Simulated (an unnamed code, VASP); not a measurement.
# How long does HSE06 take for NaPbF3?

The system is a crystal of composition NaPbF3. A run at the HSE06 level (5 atoms, 4×4×4 k mesh) finished in 13 min in VASP, with 1 MPI rank on an Intel Xeon 6975P-C (Granite Rapids).

Cell: 5 atoms, space group Pm-3m, edges of 4.767 Å, angles of 90°, 21.67 Å³ per atom. Single points, run with VASP 6.6.1. Settings: plane waves to 520 eV with PAW (F, Na_pv, Pb_d); no spin polarisation. Each one ran with 1 MPI rank on an Intel Xeon 6975P-C (Granite Rapids).
- PBE (6×6×6 mesh): 22 s; gap 1.84 eV, pressure 1.2 GPa
- r²SCAN (6×6×6 mesh): 76 s; gap 2.37 eV, pressure 0.0 GPa
- HSE06 (4×4×4 mesh; PRECFOCK = Fast): 13 min; gap 2.82 eV, pressure 0.5 GPa

No ratio to PBE is drawn for r²SCAN or HSE06, since the runs differ in settings. From PBE to r²SCAN the gap goes from 1.84 to 2.37 eV. The times of r²SCAN and HSE06 include a first step with PBE, which took 15 s and 10 s.

Starting cell: 5 atoms, space group Pm-3m, edges of 4.750 Å, angles of 90°, 21.44 Å³ per atom. Relaxation of cell and atoms, run with the unnamed code. Further output: fields on a grid. Settings: plane waves to 500 eV with PAW; a 6×6×6 k mesh; no spin polarisation; r²SCAN+rVV10. Result: relaxed volume 21.40 Å³/atom, gap 2.14 eV.

Each step of the HSE06 run was launched with `mpirun -np 1 vasp_std > vasp.out`.

Each time is the wall time of a single run on a host shared with other jobs, which makes it rough. The unnamed code was a development build of December 2026. Gaps are read on the k mesh, which can miss the band edges. Results belong to these settings; their convergence is not shown here.
